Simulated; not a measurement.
# BSiHOCl2: results and run times by method

BSiHOCl2 (SMILES O=B[SiH](Cl)Cl) has 6 atoms, and is taken here as neutral and with spin multiplicity 1. A run at the MP2/def2-TZVPP level (202 basis functions) took 4.5 s, on 1 thread of an Intel Xeon 6975P-C (Granite Rapids). Every run below took under ten seconds.

Neighbour distances: Si–Cl 2.08 Å, B–Si 2.00 Å, B–O 1.21 Å, Si–H 1.49 Å. Single points, run with an electronic-structure code. Each one ran with 1 thread of an Intel Xeon 6975P-C (Granite Rapids).

| Method | Basis | Energy (hartree) | Correlation energy (hartree) | HOMO–LUMO gap (eV) | Dipole (D) | Wall time | Notes |
| --- | --- | --- | --- | --- | --- | --- | --- |
| PBE0 | def2-TZVPD (221 functions) | −1310.25362 | – | 7.77 | 2.68 | 8.1 s | also forces |
| MP2 | def2-TZVPP (202 functions) | −1309.09998 | −0.81001 | – | – | 4.5 s | 17 frozen orbitals |
| CCSD(T) | def2-SVP (87 functions) | −1308.42021 | −0.67120 | – | – | 3.3 s | 17 frozen orbitals |

No ratio to PBE0/def2-TZVPD is drawn for MP2/def2-TZVPP or CCSD(T)/def2-SVP, since the runs differ in settings.

Another geometry was used too. Neighbour distances: Si–Cl 2.03 Å, B–Si 1.95 Å, B–O 1.18 Å, Si–H 1.47 Å. Single point, run with an electronic-structure code. Settings: def2-SVP (87 functions); no search from other starts. r²SCAN-D4 took 1.3 s on 1 thread of an Intel Xeon 6975P-C (Granite Rapids). Result: energy −1310.11785 hartree, HOMO–LUMO gap 6.14 eV.

The MP2/def2-TZVPP run was launched with `dft run input.yaml --threads 1 --pin off --max-ram 2610MiB --events-out events.jsonl --progress --plain --runs-dir runs`.

Each time is the wall time of a single run on a host shared with other jobs, which makes it rough. The program was a development build of December 2026, and later builds may differ in speed. Unless noted, its times include a search for a lower state from other starts. Results belong to these settings; their convergence is not shown here.
